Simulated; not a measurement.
How long does CCSD(T) take for C3H8LiSi?

C3H8LiSi has 13 atoms, and is taken here with a charge of +1 and with spin multiplicity 1. A run at the CCSD(T)/def2-SVP level (109 basis functions) finished in 14 s, on 2 threads of an Arm Neoverse N1. Every run below took under a minute.

Neighbour distances include: Si–C 1.90 Å, Li–Si 2.67 Å, C–C 1.36 to 1.50 Å, Li–C 2.28 to 2.55 Å. Single points, computed with an electronic-structure code. Each one ran with 2 threads of an Arm Neoverse N1.

Method   Basis                       Energy (hartree)  Correlation energy (hartree)  Wall time  Notes
MP2      def2-TZVPP (266 functions)  −415.16411        −0.66532                      11 s       8 frozen orbitals
CCSD(T)  def2-SVP (109 functions)    −414.86142        −0.60053                      14 s       8 frozen orbitals

No ratio is drawn from the two times, since the runs differ in settings.

The CCSD(T)/def2-SVP run was launched with:
    dft run input.yaml --threads 2 --pin off --max-ram 4350MiB --events-out events.jsonl --progress --plain --runs-dir runs

Times are wall-clock times, each measured once on a shared host, where other jobs can slow it. The times of the program are those of a development build of December 2026. Unless noted, its times include a search for a lower state from other starts. Results belong to these settings; their convergence is not shown here.
